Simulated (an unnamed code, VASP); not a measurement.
How long does r²SCAN take for Tl2GeF4?

The system is a crystal of composition Tl2GeF4. A relaxation of cell and atoms at the r²SCAN+rVV10 level (7 atoms, 4×4×6 k mesh) needed 59 s in the unnamed code, on 4 threads of an Arm Neoverse V2.

Starting cell: 7 atoms, space group C2/m, edges of 6.421, 6.421 and 3.874 Å, angles of 94.8°, 94.8° and 63.7°, 20.35 Å³ per atom. Relaxation of cell and atoms, computed with the unnamed code. Settings: plane waves to 500 eV with PAW; a 4×4×6 k mesh; no spin polarisation. r²SCAN+rVV10 took 59 s on 4 threads of an Arm Neoverse V2. Result: relaxed volume 18.80 Å³/atom, gap 2.03 eV.

The cell is the same as at the start above. Single point with forces, stress and fields on a grid, run with VASP 6.6.1. Settings: plane waves to 600 eV with PAW (F, Ge_d, Tl_d); a 4×4×6 k mesh; no spin polarisation. PBEsol result: gap 1.63 eV, pressure −0.1 GPa, largest force 0.030 eV/Å.

The r²SCAN+rVV10 run was launched with:
    dft run input.yaml --threads 4 --pin off --max-ram 4608MiB --backend cpu --events-out ev --progress --plain --runs-dir out

Times are wall-clock times, each measured once on a shared host, where other jobs can slow it. The unnamed code was a development build of December 2026, and later builds may differ in speed. Gaps are read on the k mesh, which can miss the band edges. The results hold for the settings shown, and need not be converged.
